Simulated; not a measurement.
# The cost of calculations on Fe3Rh

The system is a crystal of composition Fe3Rh. A run at the r²SCAN level (4 atoms, 6×6×6 k mesh) needed 25 s, on 1 thread of an Arm Neoverse V1.

Cell: 4 atoms, space group Pm-3m, edges of 3.679 Å, angles of 90°, 12.45 Å³ per atom. Single points with forces, stress and populations, computed with an electronic-structure code. Settings: a 6×6×6 k mesh; spin-polarised.
- PBE (plane waves to 420 eV with PAW): 4.4 s on 1 thread of an Intel Xeon 6975P-C (Granite Rapids); no gap, pressure −0.3 GPa, net moment 7.71 μB
- r²SCAN (plane waves to 500 eV with PAW): 25 s on 1 thread of an Arm Neoverse V1; no gap, pressure 7.8 GPa, net moment 9.87 μB

No ratio is drawn from the two times, since the runs differ in hardware and settings.

The starting cell is the same as above. Relaxation of cell and atoms, computed with an electronic-structure code. Further output: populations. Settings: plane waves to 500 eV with PAW; a 6×6×6 k mesh; spin-polarised. r²SCAN took 76 s on 1 thread of an Arm Neoverse V1. Result: relaxed volume 12.94 Å³/atom, no gap, net moment 10.01 μB.

The r²SCAN (single point) run was launched with `dft run input.yaml --threads 1 --pin off --max-ram 2560MiB --backend cpu --events-out ev --progress --plain --runs-dir out`.

Each time is the wall time of a single run on a host shared with other jobs, which makes it rough. The times of the program are those of a development build of December 2026. Some runs may not have reached the lowest state. Results belong to these settings; their convergence is not shown here.
